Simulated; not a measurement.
# Timings for GeSi2H3OF: HF and r²SCAN

GeSi2H3OF (SMILES F[SiH]1[SiH2][O+]=[Ge-]1) has 8 atoms, and is taken here as neutral and with spin multiplicity 1. A run at the r²SCAN-D4/def2-SVP level (111 basis functions) needed 2.5 s, on 2 threads of an Arm Neoverse V1.

Neighbour distances include: Ge–Si 2.53 Å, Ge–O 1.78 Å, Si–Si 2.33 Å, Si–F 1.65 Å. Single points, run with an electronic-structure code. Hardware for each run: 2 threads of an Arm Neoverse V1.

| Method | Basis | Energy (hartree) | Wall time | Notes |
| --- | --- | --- | --- | --- |
| r²SCAN-D4 | def2-SVP (111 functions) | −2832.20980 | 2.5 s | no search from other starts |
| HF | STO-3G (49 functions) | −2796.59523 | 0.30 s |  |

No ratio is drawn from the two times, since the runs differ in settings.

The r²SCAN-D4/def2-SVP run was launched with `dft run input.yaml --threads 2 --pin off --max-ram 4350MiB --events-out events.jsonl --progress --plain --runs-dir runs`.

Times are wall-clock times, each measured once on a shared host, where other jobs can slow it. The program was a development build of December 2026, and later builds may differ in speed. Unless noted, its times include a search for a lower state from other starts. Results belong to these settings; their convergence is not shown here.
